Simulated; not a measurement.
# Timings for Al2SnAsH2: r²SCAN, CCSD(T) and more

Al2SnAsH2 has 6 atoms, and is taken here as neutral and with spin multiplicity 2. A run at the CCSD(T)/def2-SVP level (104 basis functions) needed 57 s, on 2 threads of an Intel Xeon Platinum 8259CL (Cascade Lake). Every run below took under five minutes.

Neighbour distances include: Sn–As 2.62 Å, Al–Sn 2.87 Å, Al–As 2.49 to 2.63 Å, Al–Al 2.90 Å. Single points, run with an electronic-structure code. Settings: unrestricted; core potential. Each one ran with 2 threads of an Intel Xeon Platinum 8259CL (Cascade Lake).
- PBE0 (def2-TZVPD, 214 functions; also forces): 56 s; energy −2935.79588 hartree, dipole 1.59 D
- MP2 (def2-TZVPP, 210 functions; 23 frozen orbitals): 1.7 min; energy −2933.29847 hartree, correlation energy −0.70787 hartree
- CCSD(T) (def2-SVP, 104 functions; 23 frozen orbitals): 57 s; energy −2932.62630 hartree, correlation energy −0.49269 hartree

No ratio to PBE0/def2-TZVPD is drawn for MP2/def2-TZVPP or CCSD(T)/def2-SVP, since the runs differ in settings. ⟨S²⟩ of the unrestricted determinant reaches 0.90, against 0.75 for a pure spin state.

Another geometry was used too. Neighbour distances include: Sn–As 2.55 Å, Al–Sn 2.70 Å, Al–As 2.46 to 2.52 Å, Al–Al 2.74 Å. Single point, run with an electronic-structure code. Settings: def2-SVP (104 functions); unrestricted; no search from other starts; core potential. r²SCAN-D4 took 7.8 s on 2 threads of an Intel Xeon Platinum 8259CL (Cascade Lake). Result: energy −2935.84919 hartree.

The CCSD(T)/def2-SVP run was launched with `dft run input.yaml --threads 2 --pin off --max-ram 4350MiB --events-out events.jsonl --progress --plain --runs-dir runs`.

Each time is the wall time of a single run on a shared host, where other jobs can slow it. The times of the program are those of a development build of December 2026. Unless noted, its times include a search for a lower state from other starts. Results belong to these settings; their convergence is not shown here.
